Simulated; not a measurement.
# The cost of calculations on ZrP2H2O6

The system is a crystal of composition ZrP2H2O6. A run at the r²SCAN level (11 atoms, 4×4×4 k mesh) took 19 s, on 1 thread of an Arm Neoverse V2. Every run below took under a minute.

Cell: 11 atoms, space group P-3, edges of 5.517, 5.517 and 5.624 Å, angles of 90°, 90° and 120°, 13.48 Å³ per atom. Single points with forces and stress, computed with an electronic-structure code. Settings: no spin polarisation.

| Method | Basis | k mesh | Gap (eV) | Pressure (GPa) | Largest force (eV/Å) | Wall time | Hardware | Notes |
| --- | --- | --- | --- | --- | --- | --- | --- | --- |
| PBE | PAW, 420 eV | 6×6×4 | 4.19 | −0.2 | 0.405 | 8.3 s | 1 thread, virtual AMD Turin (Zen 5) |  |
| r²SCAN | PAW, 500 eV | 4×4×4 | 4.74 | −4.3 | 0.220 | 19 s | 1 thread, Arm Neoverse V2 | also populations and field gradients |

No cost ratio is given, since the runs differ in hardware and settings.

The r²SCAN run was launched with `dft run input.yaml --threads 1 --pin off --max-ram 2560MiB --backend cpu --events-out ev --progress --plain --runs-dir out`.

Times are wall-clock times, each measured once on a shared host, where other jobs can slow it. The times of the program are those of a development build of December 2026. Gaps are read on the k mesh, which can miss the band edges. Results belong to these settings; their convergence is not shown here.
